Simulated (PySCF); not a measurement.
# C14H13NO at 3 levels of theory: results, times and hardware

C14H13NO (SMILES Oc1ccccc1C=NCc1ccccc1) has 29 atoms, and is taken here as neutral and with spin multiplicity 1. An NMR calculation at the B3LYP/pcSseg-1 level (337 basis functions) needed 3.6 min in PySCF, on 1 thread of an AMD EPYC 9R14 (Zen 4). Every run below took under ten minutes.

Neighbour distances include: C–O 1.34 Å, C–N 1.27 to 1.43 Å, C–C 1.38 to 1.51 Å, O–H 0.99 Å. NMR calculations, run with PySCF 2.14.0 (with in-house routines). Settings: pcSseg-1 (337 functions); density fitting. Each run used 1 thread of an AMD EPYC 9R14 (Zen 4).

| Method | Mean C shielding (ppm) | Mean H shielding (ppm) | HOMO–LUMO gap (eV) | Wall time |
| --- | --- | --- | --- | --- |
| PBE | 51.1 | 24.09 | 3.17 | 5.3 min |
| B3LYP | 47.7 | 24.29 | 4.63 | 3.6 min |
| PBE0 | 53.5 | 24.06 | 5.01 | 5.1 min |

No ratio to PBE is drawn for B3LYP or PBE0, because of possibly different loads on the hosts. A busy host probably lengthened the runs of PBE, B3LYP and PBE0.

Times are wall-clock times, each measured once on a shared host, where other jobs can slow it. The results hold for the settings shown, and need not be converged.
